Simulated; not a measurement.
# CH4ClNSi at 2 levels of theory: results, times and hardware

CH4ClNSi (SMILES [SiH3]N=CCl) has 8 atoms, and is taken here as neutral and with spin multiplicity 3, which need not be its ground state. A run at the B97M-V/ANO-RCC-VTZP level (184 basis functions) needed 38 s, on 2 threads of an Arm Neoverse V2. Every run below took under a minute.

Neighbour distances include: C–Cl 1.75 Å, Si–N 1.74 Å, C–N 1.24 Å, Si–H 1.48 to 1.49 Å. Single point with forces, run with an electronic-structure code. Settings: def2-mTZVP (94 functions); restricted open-shell. PBE took 7.0 s on 2 threads of an Arm Neoverse V2. Result: energy −844.36835 hartree, dipole 2.50 D.

Another geometry was used too. Neighbour distances: C–Cl 1.63 Å, Si–N 1.99 Å, C–N 1.32 Å, Si–H 1.39 to 1.42 Å. No bond of normal length joins CH2ClNSi, H and H, which come within 1.49 Å. The geometry need not be a minimum. Single point, run with an electronic-structure code. Settings: ANO-RCC-VTZP (184 functions); unrestricted. B97M-V took 38 s on 2 threads of an Arm Neoverse V2. Result: energy −846.64803 hartree.

The B97M-V/ANO-RCC-VTZP run was launched with `dft run in.yaml --threads 2 --pin off --events-out ev --progress --plain --max-ram 4352MiB`.

Each time is the wall time of a single run on a shared host, where other jobs can slow it. The program was a development build of December 2026, and later builds may differ in speed. Unless noted, its times include a search for a lower state from other starts. Results belong to these settings; their convergence is not shown here.
